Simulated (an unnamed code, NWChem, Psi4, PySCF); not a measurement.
# How long does CCSD(T) take for C2H4O2?

C2H4O2 has 8 atoms, and is taken here with a charge of −1 and with spin multiplicity 2. A run at the CCSD(T)/def2-SVPD level (118 basis functions) finished in 5.6 min in the unnamed code, on 1 thread of an Arm Neoverse V1. Every run below took under ten minutes.

Neighbour distances: C–O 1.20 to 1.39 Å, C–C 1.50 Å, O–H 0.97 Å, C–H 1.10 to 1.11 Å. Single points, run with the unnamed code. Settings: def2-SVPD (118 functions); unrestricted. Each run used 1 thread of an Arm Neoverse V1.

| Method | Energy (hartree) | Correlation energy (hartree) | Wall time | Notes |
| --- | --- | --- | --- | --- |
| BLYP | −228.79136 | – | 35 s |  |
| PBE | −228.59706 | – | 35 s |  |
| r²SCAN | −228.72684 | – | 48 s |  |
| HF | −227.54471 | – | 15 s |  |
| B3LYP | −228.85728 | – | 35 s |  |
| BHLYP | −228.72161 | – | 23 s |  |
| PBE0 | −228.60030 | – | 29 s |  |
| MP2 | −228.22075 | −0.67604 | 16 s | 4 frozen orbitals |
| CCSD(T) | −228.27164 | −0.72693 | 5.6 min | 4 frozen orbitals |

No ratio to PBE is drawn for the higher levels, because of different settings or searches for a lower state. The highest filled level lies above zero in at least one run, where the extra charge is then held only by the finite basis. MP2 gives 93 % of the correlation energy of CCSD(T).

The geometry is the same as above. Single points, run with Psi4 1.11. Settings: def2-SVPD (118 functions); unrestricted.

| Method | Energy (hartree) | Correlation energy (hartree) | Notes |
| --- | --- | --- | --- |
| SVWN5 | −227.06792 | – | also forces |
| r²SCAN | −228.72684 | – | also forces |
| HF | −227.54471 | – | also forces |
| HSE06 | −228.62022 | – | also forces |
| B2PLYP | −228.63657 | – | 4 frozen orbitals; density fitting for correlation |
| MP2 | −228.22075 | −0.67604 | 4 frozen orbitals |
| MP3 | −228.23806 | −0.69335 | 4 frozen orbitals |

No ratio to SVWN5 is drawn for the higher levels, because of different hardware or settings or possibly different loads on the hosts. The highest filled level lies above zero in at least one run, where the extra charge is then held only by the finite basis.

The geometry is the same as above. Single points, computed with PySCF 2.14.0. Settings: def2-SVPD (118 functions); unrestricted.

| Method | Energy (hartree) | Notes |
| --- | --- | --- |
| PBE | −228.59706 |  |
| r²SCAN | −228.72683 |  |
| PBE0 | −228.60030 |  |
| B2PLYP | −228.63657 | 4 frozen orbitals |

The highest filled level lies above zero in at least one run, where the extra charge is then held only by the finite basis.

The geometry is the same as above. Single points, computed with NWChem 7.3.0. Settings: def2-SVPD (118 functions); unrestricted.

| Method | Energy (hartree) | Correlation energy (hartree) | Notes |
| --- | --- | --- | --- |
| SVWN5 | −227.06755 | – |  |
| r²SCAN | −228.72683 | – |  |
| HF | −227.52445 | – |  |
| PBE0 | −228.60030 | – |  |
| B2PLYP | −228.63657 | – | 4 frozen orbitals |
| MP2 | −228.20043 | −0.67598 | 4 frozen orbitals |

The highest filled level lies above zero in at least one run, where the extra charge is then held only by the finite basis.

The CCSD(T) run was launched with `dft run run.yaml --threads 1 --pin off --max-ram 3480MiB --events-out events.jsonl --progress --plain --runs-dir runs`.

Each time is the wall time of a single run on a host shared with other jobs, which makes it rough. The times of the unnamed code are those of a development build of December 2026. Unless noted, its times include a search for a lower state from other starts. Results belong to these settings; their convergence is not shown here.
